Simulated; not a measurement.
# What r²SCAN and CCSD(T) cost for C4H10B2S

C4H10B2S (SMILES CC1(C)BSBC1) has 17 atoms, and is taken here as neutral and with spin multiplicity 1. A run at the CCSD(T)/def2-SVP level (152 basis functions) finished in 39 s, on 4 threads of an Arm Neoverse V1.

Neighbour distances include: B–S 1.82 to 1.83 Å, C–C 1.54 to 1.55 Å, B–C 1.56 to 1.58 Å, C–H 1.10 to 1.11 Å. Single points, run with an electronic-structure code. Each one ran with 4 threads of an Arm Neoverse V1.

| Method | Basis | Energy (hartree) | Correlation energy (hartree) | Wall time | Notes |
| --- | --- | --- | --- | --- | --- |
| MP2 | def2-TZVPP (368 functions) | −605.39082 | −1.06304 | 12 s | 11 frozen orbitals |
| CCSD(T) | def2-SVP (152 functions) | −604.94868 | −0.97541 | 39 s | 11 frozen orbitals |

No cost ratio is given, since the runs differ in settings.

Another geometry was used too. Neighbour distances include: B–S 1.78 to 1.79 Å, C–C 1.53 to 1.55 Å, B–C 1.57 to 1.59 Å, C–H 1.09 to 1.10 Å. Single point, run with an electronic-structure code. Settings: def2-SVP (152 functions); no search from other starts. r²SCAN-D4 took 2.6 s on 4 threads of an Arm Neoverse V1. Result: energy −605.94924 hartree.

The CCSD(T)/def2-SVP run was launched with `dft run input.yaml --threads 4 --pin off --max-ram 7830MiB --events-out events.jsonl --progress --plain --runs-dir runs`.

Times are wall-clock times, each measured once on a shared host, where other jobs can slow it. The program was a development build of December 2026, and later builds may differ in speed. Unless noted, its times include a search for a lower state from other starts. The results hold for the settings shown, and need not be converged.
